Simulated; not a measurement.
# BH3O2Cl2: results and run times by method

BH3O2Cl2 has 8 atoms, and is taken here as neutral and with spin multiplicity 1. A geometry optimisation at the PBE0-D4/def2-SVP level (93 basis functions) finished in 46 s, on 2 threads of an Arm Neoverse N1. Every run below took under a minute.

Neighbour distances at the start: B–Cl 1.78 Å, B–O 1.34 to 1.38 Å, Cl–H 1.33 Å, O–H 0.96 Å. No bond of normal length joins BH2O2Cl and HCl, which come within 2.21 Å. Geometry optimisation, computed with an electronic-structure code. Settings: def2-SVP (93 functions). PBE0-D4 took 46 s on 2 threads of an Arm Neoverse N1. Result: energy −1096.75215 hartree, dipole 2.64 D.

Neighbour distances at the start: B–Cl 1.77 Å, B–O 1.37 to 1.40 Å, Cl–H 1.34 Å, O–H 0.98 Å. No bond of normal length joins BH2O2Cl and HCl, which come within 2.21 Å. Geometry optimisation, run with an electronic-structure code. Settings: 6-31G* (89 functions). PBE-D4 took 27 s on 2 threads of an Intel Xeon Platinum 8259CL (Cascade Lake). Result: energy −1097.02893 hartree, dipole 5.43 D.

The PBE0-D4/def2-SVP run was launched with `dft run input.yaml --threads 2 --pin off --max-ram 3072MiB --backend cpu --events-out ev --progress --plain --runs-dir out`.

Times are wall-clock times, each measured once on a host shared with other jobs, which makes it rough. The times of the program are those of a development build of December 2026. Unless noted, its times include a search for a lower state from other starts. Results belong to these settings; their convergence is not shown here.
